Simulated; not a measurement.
# C2NP at 3 levels of theory: results, times and hardware

C2NP (SMILES [C-]#[N+]C#P) has 4 atoms, and is taken here as neutral and with spin multiplicity 1. A run at the CCSD(T)/def2-TZVPP level (135 basis functions) needed 22 s, on 1 thread of an AMD EPYC (Zen 3). Every run below took under a minute.

Neighbour distances: C–P 1.56 Å, C–N 1.19 to 1.30 Å. Single points, computed with an electronic-structure code. Each run used 1 thread of an AMD EPYC (Zen 3).

| Method | Basis | Energy (hartree) | Correlation energy (hartree) | HOMO–LUMO gap (eV) | Dipole (D) | Wall time | Notes |
| --- | --- | --- | --- | --- | --- | --- | --- |
| PBE0 | def2-TZVPD (154 functions) | −471.97758 | – | 5.59 | 2.33 | 6.3 s | also forces |
| CCSD(T) | def2-TZVPP (135 functions) | −471.54040 | −0.66005 | – | – | 22 s | 8 frozen orbitals |

No ratio is drawn from the two times, since the runs differ in settings.

Another geometry was used too. Neighbour distances: C–P 1.56 Å, C–N 1.18 to 1.28 Å. Single point, computed with an electronic-structure code. Settings: def2-SVP (60 functions); no search from other starts. r²SCAN-D4 took 2.7 s on 1 thread of an AMD EPYC (Zen 3). Result: energy −471.90172 hartree.

The CCSD(T)/def2-TZVPP run was launched with `dft run input.yaml --threads 1 --pin off --max-ram 2610MiB --events-out events.jsonl --progress --plain --runs-dir runs`.

Times are wall-clock times, each measured once on a host shared with other jobs, which makes it rough. The program was a development build of December 2026, and later builds may differ in speed. Unless noted, its times include a search for a lower state from other starts. Results belong to these settings; their convergence is not shown here.
